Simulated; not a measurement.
How long does r²SCAN take for Sr4Sc?

The system is a crystal of composition Sr4Sc. A run at the r²SCAN level (5 atoms, 8×8×8 k mesh) finished in 4.6 min, on 1 thread of an Arm Neoverse V1. Every run below took under five minutes.

Cell: 5 atoms, space group I4/m, edges of 7.011 Å, angles of 99.4°, 99.4° and 132.4°, 46.58 Å³ per atom. Single points with forces, stress, bands on a path, DOS, Bader charges, populations and fields on a grid, run with an electronic-structure code. Settings: an 8×8×8 k mesh. Hardware for each run: 1 thread of an Arm Neoverse V1.

Method  Basis        Gap (eV)  Pressure (GPa)  Largest force (eV/Å)  Net moment (μB)  Wall time  Notes
PBE     PAW, 420 eV  none      0.0             0.005                 1.23             4.5 min    spin-polarised; started from an earlier run
r²SCAN  PAW, 500 eV  none      0.5             0.005                 –                4.6 min    no spin polarisation

No cost ratio is given, since the runs differ in settings.

The r²SCAN run was launched with:
    dft run input.yaml --threads 1 --pin off --max-ram 2560MiB --backend cpu --events-out ev --progress --plain --runs-dir out

Each time is the wall time of a single run on a shared host, where other jobs can slow it. The times of the program are those of a development build of December 2026. With spin, its times can include a search for a lower state. Results belong to these settings; their convergence is not shown here.
